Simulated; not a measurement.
# WO2 at 3 levels of theory: results, times and hardware

The system is a crystal of composition WO2. A run at the r²SCAN level (12 atoms, 8×8×8 k mesh) took 2.4 min, on 4 threads of an Intel Xeon 6975P-C (Granite Rapids).

Cell: 12 atoms, space group P2_1/c, edges of 5.577, 4.899 and 5.664 Å, angles of 90°, 120.7° and 90°, 11.09 Å³ per atom. Single points with forces, stress, populations and field gradients, computed with an electronic-structure code. Settings: an 8×8×8 k mesh; spin-polarised. Hardware for each run: 4 threads of an Intel Xeon 6975P-C (Granite Rapids).
- LDA (plane waves to 420 eV with PAW): 57 s; no gap, pressure −8.4 GPa, largest force 0.194 eV/Å
- PBEsol (plane waves to 420 eV with PAW): 55 s; no gap, pressure −2.1 GPa, largest force 0.106 eV/Å
- r²SCAN (plane waves to 500 eV with PAW; also fields on a grid): 2.4 min; no gap, pressure −0.6 GPa, largest force 0.565 eV/Å

No ratio to LDA is drawn for r²SCAN, since the runs differ in settings.

The r²SCAN run was launched with `dft run input.yaml --threads 4 --pin off --max-ram 8192MiB --backend cpu --events-out ev --progress --plain --runs-dir out`.

Each time is the wall time of a single run on a shared host, where other jobs can slow it. The program was a development build of December 2026, and later builds may differ in speed. With spin, its times can include a search for a lower state. Some runs may not have reached the lowest state. Results belong to these settings; their convergence is not shown here.
